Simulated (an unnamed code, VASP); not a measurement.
# The cost of calculations on PtSe

The system is a crystal of composition PtSe. A relaxation of cell and atoms at the B3LYP level (2 atoms, 4×4×4 k mesh) took 37 s in the unnamed code, on 2 threads of an Arm Neoverse V1.

Starting cell: 2 atoms, space group Fm-3m, edges of 3.958 Å, angles of 60°, 21.91 Å³ per atom. Relaxations of cell and atoms, computed with the unnamed code. Settings: plane waves to 420 eV with PAW; no spin polarisation.

| Method | k mesh | Relaxed volume (Å³/atom) | Gap (eV) | Wall time | Hardware | Notes |
| --- | --- | --- | --- | --- | --- | --- |
| PBE | 8×8×8 | 18.47 | none | 5.4 s | 2 threads, Intel Xeon Platinum 8488C (Sapphire Rapids) | also fields on a grid |
| HF | 4×4×4 | 19.58 | none | 60 s | 2 threads, Arm Neoverse V1 | also fields on a grid |
| B3LYP | 4×4×4 | 19.58 | none | 37 s | 2 threads, Arm Neoverse V1 | also fields on a grid |
| HSE06 | 4×4×4 | 17.93 | none | 40 s | 2 threads, Arm Neoverse V1 |  |
| PBE0 | 4×4×4 | 18.35 | none | 33 s | 2 threads, Arm Neoverse V2 |  |

No ratio to PBE is drawn for B3LYP, HSE06 or PBE0, since the runs differ in hardware and settings.

Another cell: 2 atoms, space group Fm-3m, edges of 3.739 Å, angles of 60°, 18.48 Å³ per atom. Single points, computed with VASP 6.6.1. Settings: plane waves to 520 eV with PAW (Pt, Se); an 11×11×11 k mesh; no spin polarisation. Each one ran with 1 MPI rank on an Intel Xeon 6975P-C (Granite Rapids).

| Method | Gap (eV) | Pressure (GPa) | Notes |
| --- | --- | --- | --- |
| PBE | none | −0.1 |  |
| r²SCAN | none | −3.0 | also field gradients |

The B3LYP run was launched with `dft run input.yaml --threads 2 --pin off --max-ram 5632MiB --backend cpu --events-out ev --progress --plain --runs-dir out`.

Times are wall-clock times, each measured once on a shared host, where other jobs can slow it. The times of the unnamed code are those of a development build of December 2026. The 4×4×4 mesh is coarse, and a denser one would cost more. The results hold for the settings shown, and need not be converged.
